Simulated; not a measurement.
# What HF and r²SCAN cost for C4H11Si

C4H11Si (SMILES CC(C)(C)[SiH2+]) has 16 atoms, and is taken here with a charge of +1 and with spin multiplicity 1. A run at the r²SCAN-D4/def2-SVP level (129 basis functions) finished in 3.3 s, on 2 threads of an Arm Neoverse V1. Every run below took under ten seconds.

Neighbour distances: Si–C 1.91 Å, C–C 1.54 Å, Si–H 1.46 Å, C–H 1.09 Å. Single points, run with an electronic-structure code. Each one ran with 2 threads of an Arm Neoverse V1.

| Method | Basis | Energy (hartree) | Wall time | Notes |
| --- | --- | --- | --- | --- |
| r²SCAN-D4 | def2-SVP (129 functions) | −447.88256 | 3.3 s | no search from other starts |
| HF | STO-3G (40 functions) | −441.43810 | 0.22 s |  |

No cost ratio is given, since the runs differ in settings.

The r²SCAN-D4/def2-SVP run was launched with `dft run input.yaml --threads 2 --pin off --max-ram 4350MiB --events-out events.jsonl --progress --plain --runs-dir runs`.

Each time is the wall time of a single run on a shared host, where other jobs can slow it. The times of the program are those of a development build of December 2026. Unless noted, its times include a search for a lower state from other starts. Results belong to these settings; their convergence is not shown here.
